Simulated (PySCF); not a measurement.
# C5H2F6 at 2 levels of theory: results, times and hardware

C5H2F6 (SMILES C=C=C(C(F)(F)F)C(F)(F)F) has 13 atoms, and is taken here as neutral and with spin multiplicity 1. A TDDFT calculation at the PBE0/def2-SVPD level (254 basis functions) needed 1.7 min in PySCF, on 1 thread of an Arm Neoverse N1.

Neighbour distances: C–F 1.33 to 1.34 Å, C–C 1.28 to 1.51 Å, C–H 1.08 Å. TDDFT calculations with polarisability, computed with PySCF 2.14.0 (with in-house routines). Settings: def2-SVPD (254 functions); density fitting. Each one ran with 1 thread of an Arm Neoverse N1.
- KT2 (3 singlets; Tamm–Dancoff): 63 s; lowest singlet excitation 5.66 eV, HOMO–LUMO gap 5.53 eV
- PBE0 (6 singlets and 2 triplets): 1.7 min; lowest singlet excitation 5.83 eV, HOMO–LUMO gap 7.77 eV

No ratio is drawn from the two times, since the runs differ in settings.

Times are wall-clock times, each measured once on a shared host, where other jobs can slow it. The results hold for the settings shown, and need not be converged.
